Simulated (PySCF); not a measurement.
# The cost of calculations on CmN3H6

CmN3H6 has 10 atoms, and is taken here as neutral and with spin multiplicity 8, which need not be its ground state. A run at the B3LYP level (159 basis functions) needed 24 s in PySCF, on 4 threads of an Arm Neoverse N1, building on an earlier run. Every run below took under a minute.

Neighbour distances: Cm–N 2.25 Å, N–H 1.02 Å. Single points with forces, run with PySCF 2.14.0. Settings: Cm Stuttgart RSC 1997 with ECP60, N def2-SVP, H def2-SVP (159 functions); unrestricted; density fitting; started from an earlier run. Hardware for each run: 4 threads of an Arm Neoverse N1.
- HF: 12 s; energy −803.84974 hartree
- B3LYP: 24 s; energy −806.90995 hartree
- TPSSh: 37 s; energy −806.63867 hartree

No ratio to HF is drawn for B3LYP or TPSSh, because of a start from an earlier run.

The B3LYP run was launched with `OMP_NUM_THREADS=4 python run.py`.

Each time is the wall time of a single run on a host shared with other jobs, which makes it rough. The results hold for the settings shown, and need not be converged.
